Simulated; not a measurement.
# What PBEsol and HSE06 cost for Zn16Sn15P32

The system is a supercell of composition Zn16Sn15P32 with a charge of −4 per cell. A run at the HSE06 level (63 atoms, 1×1×1 shifted k mesh) needed 25 s, on one NVIDIA GB200 GPU and 8 threads of an Arm Neoverse V2. Every run below took under a minute.

Cell: 63 atoms, edges of 11.244, 11.244 and 11.281 Å, angles of 90°, 22.64 Å³ per atom. Single point with forces, populations and analysis of states, run with an electronic-structure code. Settings: plane waves to 420 eV with PAW; a 1×1×1 shifted k mesh; no spin polarisation; symmetry off. HSE06 took 25 s on one NVIDIA GB200 GPU and 8 threads of an Arm Neoverse V2. Result: gap 0.92 eV, largest force 0.414 eV/Å.

Starting cell: 63 atoms, edges of 11.244, 11.244 and 11.281 Å, angles of 90°, 22.64 Å³ per atom. Its atoms' positions may differ from those above. Relaxation of the atoms, run with an electronic-structure code. Further output: populations. Settings: plane waves to 420 eV with PAW; a 1×1×1 shifted k mesh; no spin polarisation; symmetry off. PBEsol took 5.7 s on one NVIDIA GB200 GPU and 8 threads of an Arm Neoverse V2. Result: gap 0.95 eV.

The HSE06 run was launched with `dft run in.yaml --threads 8 --pin off --max-ram 118750MiB --runs-dir r --events-out ev --progress --plain --backend cuda --devices 0, --max-vram 170GiB`.

Each time is the wall time of a single run on a host shared with other jobs, which makes it rough. Other jobs may have used the GPU too. The times of the program are those of a development build of December 2026. Gaps lie between the cell's highest filled and lowest empty level on the k mesh. The results hold for the settings shown, and need not be converged.
